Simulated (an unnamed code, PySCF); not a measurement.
# Timings for C5H4Cl2O: OPBE, PBE0 and more

C5H4Cl2O (SMILES O=C1CC=C1C(Cl)Cl) has 12 atoms, and is taken here as neutral and with spin multiplicity 1. An NMR calculation at the PBE0/pcSseg-1 level (170 basis functions) finished in 28 s in PySCF, on 1 thread of an Arm Neoverse V1.

Neighbour distances: C–Cl 1.78 to 1.80 Å, C–O 1.19 Å, C–C 1.35 to 1.54 Å, C–H 1.07 to 1.09 Å. NMR calculations, run with PySCF 2.14.0 (with in-house routines). Settings: pcSseg-1 (170 functions); density fitting. Hardware for each run: 1 thread of an Arm Neoverse V1.

| Method | Mean C shielding (ppm) | Mean H shielding (ppm) | HOMO–LUMO gap (eV) | Wall time | Notes |
| --- | --- | --- | --- | --- | --- |
| OPBE | 65.1 | 26.22 | 3.21 | 38 s | also fields on a grid |
| PBE0 | 58.9 | 26.34 | 5.68 | 28 s | also field gradients and fields on a grid |
| WP04 | 44.6 | 26.74 | 4.67 | 22 s |  |

No ratio to OPBE is drawn for PBE0 or WP04, since the runs differ in settings.

Another geometry was used too. Neighbour distances: C–Cl 1.79 Å, C–O 1.19 Å, C–C 1.35 to 1.55 Å, C–H 1.07 to 1.09 Å. Single point, computed with the unnamed code. Settings: def2-SVP (140 functions); no search from other starts. r²SCAN-D4 result: energy −1187.80498 hartree.

The r²SCAN-D4/def2-SVP run was launched with `dft run input.yaml --threads 4 --pin off --max-ram 7830MiB --events-out events.jsonl --progress --plain --runs-dir runs`.

Times are wall-clock times, each measured once on a host shared with other jobs, which makes it rough. The unnamed code was a development build of December 2026. Results belong to these settings; their convergence is not shown here.
